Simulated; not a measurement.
CHBF at 6 levels of theory: results, times and hardware

CHBF has 4 atoms, and is taken here as neutral and with spin multiplicity 2. A run at the CCSD(T)/def2-TZVPP level (107 basis functions) needed 7.5 s, on 2 threads of an Arm Neoverse V1.

Neighbour distances: C–F 1.34 Å, B–C 1.40 Å, C–H 1.09 Å. Single points, run with an electronic-structure code. Settings: def2-TZVPP (107 functions); unrestricted. Hardware for each run: 2 threads of an Arm Neoverse V1.

Method     Energy (hartree)  Correlation energy (hartree)  Wall time  Notes
PBE-D4     −163.09442        –                             6.0 s
r²SCAN-D4  −163.19804        –                             9.0 s
B3LYP-D4   −163.28649        –                             3.1 s
PBE0-D4    −163.09889        –                             2.1 s
ωB97M-V    −163.22308        –                             11 s
CCSD(T)    −162.97035        −0.49438                      7.5 s      3 frozen orbitals

No ratio to PBE-D4 is drawn for the higher levels, because of different settings or searches for a lower state. ⟨S²⟩ of the unrestricted determinant reaches 1.00, against 0.75 for a pure spin state.

The CCSD(T) run was launched with:
    dft run in.yaml --threads 2 --pin off --events-out ev --progress --plain --max-ram 4352MiB

Times are wall-clock times, each measured once on a shared host, where other jobs can slow it. The program was a development build of December 2026, and later builds may differ in speed. Unless noted, its times include a search for a lower state from other starts. Results belong to these settings; their convergence is not shown here.
